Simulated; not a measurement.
# The cost of calculations on CH3F4NW

CH3F4NW has 10 atoms, and is taken here with a charge of +1 and with spin multiplicity 2. A run at the CCSD(T)/def2-SVP level (131 basis functions) needed 3.2 min, on 4 threads of an Arm Neoverse V2, building on an earlier run.

Neighbour distances: W–F 1.88 Å, W–N 1.71 Å, C–N 1.42 Å, C–H 1.10 Å. Single points, run with an electronic-structure code. Settings: unrestricted; no search from other starts; core potential. Hardware for each run: 4 threads of an Arm Neoverse V2.
- PBE-D4 (def2-TZVP, 244 functions; started from an earlier run): 7.5 s; energy −560.78036 hartree
- PBE0-D4 (def2-TZVP, 244 functions): 21 s; energy −560.68459 hartree
- CCSD(T) (def2-SVP, 131 functions; 6 frozen orbitals; started from an earlier run): 3.2 min; energy −559.01843 hartree, correlation energy −1.44376 hartree

No ratio to PBE-D4/def2-TZVP is drawn for PBE0-D4/def2-TZVP or CCSD(T)/def2-SVP, since the runs differ in settings.

The CCSD(T)/def2-SVP run was launched with `dft run in.yaml --threads 4 --pin off --events-out ev --progress --plain --max-ram 4787MiB`.

Each time is the wall time of a single run on a host shared with other jobs, which makes it rough. The program was a development build of December 2026, and later builds may differ in speed. Results belong to these settings; their convergence is not shown here.
